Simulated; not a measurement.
# Ga31N32 at 2 levels of theory: results, times and hardware

The system is a supercell of composition Ga31N32. A run at the HSE06 level (63 atoms, 1×1×1 shifted k mesh) finished in 46 s, on one NVIDIA GB300 GPU and 8 threads of an Arm Neoverse V2. Every run below took under a minute.

Cell: 63 atoms, edges of 8.996 Å, angles of 90°, 11.56 Å³ per atom. Single point with forces, populations and analysis of states, computed with an electronic-structure code. Settings: plane waves to 420 eV with PAW; a 1×1×1 shifted k mesh; spin-polarised; symmetry off. HSE06 took 46 s on one NVIDIA GB300 GPU and 8 threads of an Arm Neoverse V2. Result: gap 1.45 eV, largest force 0.331 eV/Å, net moment 3.00 μB.

At one k point in this cell, the results of HSE06 may be off.

Starting cell: 63 atoms, edges of 8.996 Å, angles of 90°, 11.56 Å³ per atom. Its atoms' positions may differ from those above. Relaxation of the atoms, computed with an electronic-structure code. Further output: populations. Settings: plane waves to 420 eV with PAW; a 1×1×1 shifted k mesh; spin-polarised; symmetry off. PBEsol took 7.7 s on one NVIDIA GB300 GPU and 8 threads of an Arm Neoverse V2. Result: gap 0.46 eV, net moment 3.00 μB.

The HSE06 run was launched with `dft run in.yaml --threads 8 --pin off --max-ram 118750MiB --runs-dir r --events-out ev --progress --plain --backend cuda --devices 0,`.

Each time is the wall time of a single run on a shared host, where other jobs can slow it. Other jobs may have used the GPU too. The program was a development build of December 2026, and later builds may differ in speed. With spin, its times can include a search for a lower state. Gaps lie between the cell's highest filled and lowest empty level on the k mesh. The 1×1×1 mesh is coarse, and a denser one would cost more. The results hold for the settings shown, and need not be converged.
